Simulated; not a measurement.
# What HF and r²SCAN cost for ZnAlSiH3F

ZnAlSiH3F (SMILES [F][AlH][SiH+][ZnH]) has 7 atoms, and is taken here with a charge of +1 and with spin multiplicity 1. A run at the r²SCAN-D4/def2-SVP level (96 basis functions) finished in 5.4 s, on 1 thread of an Intel Xeon at 2.5 GHz (Skylake/Cascade Lake). Every run below took under ten seconds.

Neighbour distances include: Zn–Si 2.54 Å, Al–Si 2.51 Å, Al–F 1.63 Å, Zn–H 1.52 Å. Single points, run with an electronic-structure code. Hardware for each run: 1 thread of an Intel Xeon at 2.5 GHz (Skylake/Cascade Lake).
- r²SCAN-D4 (def2-SVP, 96 functions; no search from other starts): 5.4 s; energy −2412.08255 hartree, HOMO–LUMO gap 1.84 eV
- HF (STO-3G, 44 functions): 7.8 s; energy −2381.45761 hartree

No cost ratio is given, since the runs differ in settings.

The r²SCAN-D4/def2-SVP run was launched with `dft run input.yaml --threads 1 --pin off --max-ram 2610MiB --events-out events.jsonl --progress --plain --runs-dir runs`.

Each time is the wall time of a single run on a shared host, where other jobs can slow it. The times of the program are those of a development build of December 2026. Unless noted, its times include a search for a lower state from other starts. Results belong to these settings; their convergence is not shown here.
